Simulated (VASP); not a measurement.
# Se at 3 levels of theory: results, times and hardware

The system is a crystal of composition Se. A run at the HSE06 level (2 atoms, 7×7×4 k mesh) needed 40 min in VASP, with 1 MPI rank on an Intel Xeon.

Cell: 2 atoms, space group Cmcm, edges of 4.273, 4.273 and 4.613 Å, angles of 90°, 90° and 141.9°, 25.98 Å³ per atom. Single points with forces and stress, computed with VASP 6.6.1. Settings: no spin polarisation.
- PBE (plane waves to 500 eV with PAW (Se_GW); 5×5×3 mesh): 20 s with 1 MPI rank on an Intel Xeon Platinum 8488C (Sapphire Rapids); no gap, pressure 1.5 GPa, largest force 0.147 eV/Å
- r²SCAN (plane waves to 520 eV with PAW (Se); 8×8×5 mesh): 2.9 min with 1 MPI rank on an AMD EPYC 7R43 (Zen 3); no gap, pressure 0.5 GPa, largest force 0.026 eV/Å
- HSE06 (plane waves to 400 eV with PAW (Se); 7×7×4 mesh): 40 min with 1 MPI rank on an Intel Xeon; no gap, pressure −0.9 GPa, largest force 0.417 eV/Å

No ratio to PBE is drawn for r²SCAN or HSE06, since the runs differ in hardware and settings. The times of r²SCAN and HSE06 include a first step with PBE, which took 34 s and 12 s.

Each step of the HSE06 run was launched with `mpirun -np 1 vasp_std > vasp.out`.

Times are wall-clock times, each measured once on a host shared with other jobs, which makes it rough. The 5×5×3 mesh is coarse, and a denser one would cost more. The results hold for the settings shown, and need not be converged.
